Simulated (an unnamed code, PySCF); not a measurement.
Timings for C4H7: BP86, B3LYP and more

C4H7 (SMILES [CH-]=C(C)C) has 11 atoms, and is taken here with a charge of −1 and with spin multiplicity 1. A run at the B3LYP-D3(BJ)/ma-def2-TZVP level (182 basis functions) needed 5.7 s in PySCF, on 1 thread of an Arm Neoverse V2.

Neighbour distances: C–C 1.36 to 1.52 Å, C–H 1.10 to 1.12 Å. Single points, computed with PySCF 2.14.0 (with in-house routines). Settings: ma-def2-TZVP (182 functions); density fitting. Hardware for each run: 1 thread of an Arm Neoverse V2.

Method        Energy (hartree)  HOMO–LUMO gap (eV)  Wall time
BP86-D3(BJ)   −156.62914        1.44                12 s
OPBE          −156.54516        1.06                13 s
HF            −155.49200        6.56                1.4 s
B3LYP-D3(BJ)  −156.63908        2.32                5.7 s
B97-2         −156.55604        2.46                5.6 s
PBE0-D3(BJ)   −156.42041        2.65                5.7 s

At the same numerical settings on the same kind of machine, PBE0-D3(BJ) took about 0.46 times as long as BP86-D3(BJ). A ratio under one can come from fewer iterations or a quieter host. The highest filled level lies above zero in at least one run, where the extra charge is then held only by the finite basis.

Another geometry was used too. Neighbour distances: C–C 1.33 to 1.54 Å, C–H 1.09 to 1.15 Å. Single point, run with the unnamed code. Settings: def2-SVPD (136 functions); no search from other starts; r²SCAN-D4. Result: energy −156.34374 hartree.

The r²SCAN-D4/def2-SVPD run was launched with:
    dft run input.yaml --threads 2 --pin off --max-ram 4350MiB --events-out events.jsonl --progress --plain --runs-dir runs

Times are wall-clock times, each measured once on a host shared with other jobs, which makes it rough. Results belong to these settings; their convergence is not shown here.
